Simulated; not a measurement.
What PBEsol and HSE06 cost for Mg8Se8

The system is an interface cell of composition Mg8Se8. A run at the HSE06 level (16 atoms, 6×6×1 k mesh) finished in 2.2 min, on 4 threads of an Intel Xeon Platinum 8488C (Sapphire Rapids). Every run below took under five minutes.

Cell: 16 atoms, edges of 4.198, 4.198 and 27.391 Å, angles of 90°, 90° and 120°. Single points, computed with an electronic-structure code. Settings: plane waves to 420 eV with PAW (an earlier set); no spin polarisation. Each one ran with 4 threads of an Intel Xeon Platinum 8488C (Sapphire Rapids).

Method         k mesh  Gap (eV)  Largest force (eV/Å)  Wall time  Notes
PBEsol-D3(BJ)  9×9×1   2.53      0.007                 11 s       also forces
HSE06          6×6×1   3.65      –                     2.2 min    also fields on a grid

No cost ratio is given, since the runs differ in settings.

Another structure of this composition, at the start: 16 atoms, edges of 4.193, 4.193 and 27.386 Å, angles of 90°, 90° and 120°. Relaxation of the atoms and part of the cell, computed with an electronic-structure code. Further output: fields on a grid. Settings: plane waves to 500 eV with PAW (an earlier set); a 9×9×2 k mesh; no spin polarisation. r²SCAN+rVV10 took 3.2 min on 4 threads of an Intel Xeon Platinum 8259CL (Cascade Lake). Result: gap 3.33 eV.

The HSE06 run was launched with:
    dft run input.yaml --threads 4 --pin off --max-ram 10240MiB --backend cpu --events-out ev --progress --plain --runs-dir out

Each time is the wall time of a single run on a shared host, where other jobs can slow it. The times of the program are those of a development build of December 2026. Gaps lie between the cell's highest filled and lowest empty level on the k mesh. Results belong to these settings; their convergence is not shown here.
